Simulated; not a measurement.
# How long does CCSD(T) take for InGaBGeSiP2H11?

InGaBGeSiP2H11 (SMILES [SiH3][B](P)[Ga]([InH2])[GeH2][PH2]) has 18 atoms, and is taken here as neutral and with spin multiplicity 1. A run at the CCSD(T)/def2-TZVPP level (457 basis functions) took 63 s, on one NVIDIA H100 GPU and 4 threads of an AMD EPYC 7R13 (Zen 3). Every run below took under five minutes.

Neighbour distances include: In–Ga 2.60 Å, Ga–Ge 2.47 Å, Ge–P 2.33 Å, Ga–B 2.05 Å. Single points, computed with an electronic-structure code. Settings: core potential. Each one ran with one NVIDIA H100 GPU and 4 threads of an AMD EPYC 7R13 (Zen 3).

| Method | Basis | Energy (hartree) | Correlation energy (hartree) | HOMO–LUMO gap (eV) | Dipole (D) | Wall time | Notes |
| --- | --- | --- | --- | --- | --- | --- | --- |
| LDA | def2-TZVPP (457 functions) | −5185.12413 | – | 2.44 | – | 6.0 s |  |
| revPBE-D4 | def2-TZVPP (457 functions) | −5195.27977 | – | 2.52 | – | 9.0 s |  |
| B97M-V | def2-TZVPP (457 functions) | −5194.69291 | – | 2.85 | – | 14 s |  |
| r²SCAN-D4 | def2-TZVPP (457 functions) | −5195.63616 | – | 2.84 | 1.18 | 8.5 s | also forces |
| HSE06-D4 | def2-TZVPP (457 functions) | −5194.73265 | – | 3.40 | – | 11 s |  |
| LC-ωPBE | def2-TZVPP (457 functions) | −5194.85376 | – | 8.44 | – | 11 s |  |
| PBE0-D4 | def2-TZVPP (457 functions) | −5194.75828 | – | 4.14 | – | 8.5 s |  |
| PBE-QIDH | def2-TZVPP (457 functions) | −5193.60213 | – | – | – | 12 s | 38 frozen orbitals |
| MP2 | def2-QZVPP (857 functions) | −5191.51170 | −2.06374 | – | – | 21 s | 38 frozen orbitals |
| RPA@PBE | def2-TZVPP (457 functions) | −5191.42409 | −2.23052 | – | – | 13 s | 38 frozen orbitals |
| CCSD(T) | def2-TZVPP (457 functions) | −5190.79832 | −1.46209 | – | – | 63 s | 38 frozen orbitals |

No ratio to LDA/def2-TZVPP is drawn for the higher levels, because of different settings or a GPU on a shared host.

The CCSD(T)/def2-TZVPP run was launched with `dft run in.yaml --threads 4 --pin off --events-out ev --progress --plain --max-ram 66560MiB --backend cuda --devices 0, --max-vram 37GiB`.

Times are wall-clock times, each measured once on a shared host, where other jobs can slow it. Other jobs may have used the GPU too. The program was a development build of December 2026, and later builds may differ in speed. Unless noted, its times include a search for a lower state from other starts. The results hold for the settings shown, and need not be converged.
